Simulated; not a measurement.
# How long does CCSD(T) take for Si2NH4?

Si2NH4 has 7 atoms, and is taken here with a charge of +1 and with spin multiplicity 1. A run at the CCSD(T)/def2-TZVPP level (171 basis functions) finished in 14 s, on 2 threads of an Arm Neoverse V2. Every run below took under a minute.

Neighbour distances: Si–Si 2.22 Å, Si–N 1.83 to 2.01 Å, Si–H 1.48 to 1.73 Å, N–H 1.02 Å. Single points, run with an electronic-structure code. Settings: def2-TZVPP (171 functions). Each run used 2 threads of an Arm Neoverse V2.
- PBE-D4: 1.4 s; energy −635.51918 hartree
- r²SCAN-D4: 3.0 s; energy −635.78779 hartree
- B3LYP-D4: 1.9 s; energy −635.92362 hartree
- PBE0-D4: 1.9 s; energy −635.57001 hartree, HOMO–LUMO gap 4.87 eV
- ωB97M-V: 6.0 s; energy −635.81134 hartree
- CCSD(T) (11 frozen orbitals): 14 s; energy −634.87038 hartree, correlation energy −0.48723 hartree

With matching settings and hardware, r²SCAN-D4 took about 2.1 times as long as PBE-D4, ωB97M-V about 4.3 times and CCSD(T) about 9.7 times.

The CCSD(T) run was launched with `dft run in.yaml --threads 2 --pin off --events-out ev --progress --plain --max-ram 4352MiB`.

Each time is the wall time of a single run on a host shared with other jobs, which makes it rough. The program was a development build of December 2026, and later builds may differ in speed. Unless noted, its times include a search for a lower state from other starts. The results hold for the settings shown, and need not be converged.
